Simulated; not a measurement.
What HF and r²SCAN cost for InBNH2ClF

InBNH2ClF (SMILES FB(Cl)[NH][InH]) has 7 atoms, and is taken here as neutral and with spin multiplicity 2. A run at the r²SCAN-D4/def2-SVP level (96 basis functions) needed 1.9 s, on 2 threads of an Intel Xeon 6975P-C (Granite Rapids). Every run below took under ten seconds.

Neighbour distances include: In–N 2.28 Å, B–Cl 1.73 Å, B–F 1.39 Å, B–N 1.36 Å. Single points, computed with an electronic-structure code. Settings: unrestricted. Each one ran with 2 threads of an Intel Xeon 6975P-C (Granite Rapids).

Method     Basis                    Energy (hartree)  Wall time  Notes
r²SCAN-D4  def2-SVP (96 functions)  −830.75934        1.9 s      no search from other starts; core potential
HF         STO-3G (53 functions)    −6314.85965       0.56 s

No cost ratio is given, since the runs differ in settings.

The r²SCAN-D4/def2-SVP run was launched with:
    dft run input.yaml --threads 2 --pin off --max-ram 4350MiB --events-out events.jsonl --progress --plain --runs-dir runs

Times are wall-clock times, each measured once on a host shared with other jobs, which makes it rough. The program was a development build of December 2026, and later builds may differ in speed. Unless noted, its times include a search for a lower state from other starts. Results belong to these settings; their convergence is not shown here.
